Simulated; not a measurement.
What PBE and r²SCAN cost for Lu7Te

The system is a crystal of composition Lu7Te. A relaxation of cell and atoms at the r²SCAN level (16 atoms, 7×7×2 k mesh) took 7.7 min, on 6 threads of an Intel Xeon Platinum 8375C (Ice Lake).

Starting cell: 16 atoms, space group Cmcm, edges of 6.418, 6.418 and 19.770 Å, angles of 90°, 90° and 146.1°, 28.38 Å³ per atom. Relaxation of cell and atoms, computed with an electronic-structure code. Settings: plane waves to 500 eV with PAW (an earlier set); a 7×7×2 k mesh; no spin polarisation. r²SCAN took 7.7 min on 6 threads of an Intel Xeon Platinum 8375C (Ice Lake). Result: relaxed volume 28.18 Å³/atom, no gap.

Starting cell: 16 atoms, space group Cmcm, edges of 6.418, 6.418 and 19.770 Å, angles of 90°, 90° and 146.1°, 28.38 Å³ per atom. Relaxation of cell and atoms, run with an electronic-structure code. Settings: plane waves to 420 eV with PAW; a 10×10×2 k mesh; no spin polarisation. PBE took 11 min on 4 threads of an Intel Xeon Platinum 8488C (Sapphire Rapids). Result: relaxed volume 28.37 Å³/atom, no gap.

The r²SCAN run was launched with:
    dft run input.yaml --threads 6 --pin off --max-ram 14336MiB --backend cpu --events-out ev --progress --plain --runs-dir out

Each time is the wall time of a single run on a shared host, where other jobs can slow it. The program was a development build of December 2026, and later builds may differ in speed. Results belong to these settings; their convergence is not shown here.
